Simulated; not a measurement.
# Timings for Si2H2OF: HF and r²SCAN

Si2H2OF (SMILES O=[Si](F)[SiH2]) has 6 atoms, and is taken here as neutral and with spin multiplicity 2. A run at the r²SCAN-D4/def2-SVP level (74 basis functions) finished in 6.9 s, on 1 thread of an Intel Xeon at 2.5 GHz (Skylake/Cascade Lake). Every run below took under ten seconds.

Neighbour distances: Si–Si 2.24 Å, Si–F 1.62 Å, Si–O 1.51 Å, Si–H 1.46 to 1.47 Å. Single points, run with an electronic-structure code. Settings: unrestricted. Each run used 1 thread of an Intel Xeon at 2.5 GHz (Skylake/Cascade Lake).
- r²SCAN-D4 (def2-SVP, 74 functions; no search from other starts): 6.9 s; energy −754.81212 hartree
- HF (STO-3G, 30 functions): 4.5 s; energy −744.16241 hartree

No ratio is drawn from the two times, since the runs differ in settings. ⟨S²⟩ of the unrestricted determinant reaches 1.19, against 0.75 for a pure spin state. A busy host probably lengthened the run of HF/STO-3G.

The r²SCAN-D4/def2-SVP run was launched with `dft run input.yaml --threads 1 --pin off --max-ram 2610MiB --events-out events.jsonl --progress --plain --runs-dir runs`.

Each time is the wall time of a single run on a host shared with other jobs, which makes it rough. The program was a development build of December 2026, and later builds may differ in speed. Unless noted, its times include a search for a lower state from other starts. Results belong to these settings; their convergence is not shown here.
